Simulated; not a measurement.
# InSiNH5 at 2 levels of theory: results, times and hardware

InSiNH5 has 8 atoms, and is taken here as neutral and with spin multiplicity 2. A run at the r²SCAN-D4/def2-SVP level (83 basis functions) needed 3.3 s, on 2 threads of an Intel Xeon at 2.7 GHz. Every run below took under ten seconds.

Neighbour distances: Si–N 1.65 Å, Si–H 1.52 Å, N–H 1.01 Å. No bond of normal length joins In, SiNH4 and H, which come within 2.04 Å. Single points, run with an electronic-structure code. Settings: unrestricted. Each one ran with 2 threads of an Intel Xeon at 2.7 GHz.
- r²SCAN-D4 (def2-SVP, 83 functions; no search from other starts; core potential): 3.3 s; energy −537.14634 hartree
- HF (STO-3G, 46 functions): 4.5 s; energy −6024.91764 hartree

No ratio is drawn from the two times, since the runs differ in settings.

The r²SCAN-D4/def2-SVP run was launched with `dft run input.yaml --threads 2 --pin off --max-ram 4350MiB --events-out events.jsonl --progress --plain --runs-dir runs`.

Times are wall-clock times, each measured once on a host shared with other jobs, which makes it rough. The program was a development build of December 2026, and later builds may differ in speed. Unless noted, its times include a search for a lower state from other starts. Results belong to these settings; their convergence is not shown here.
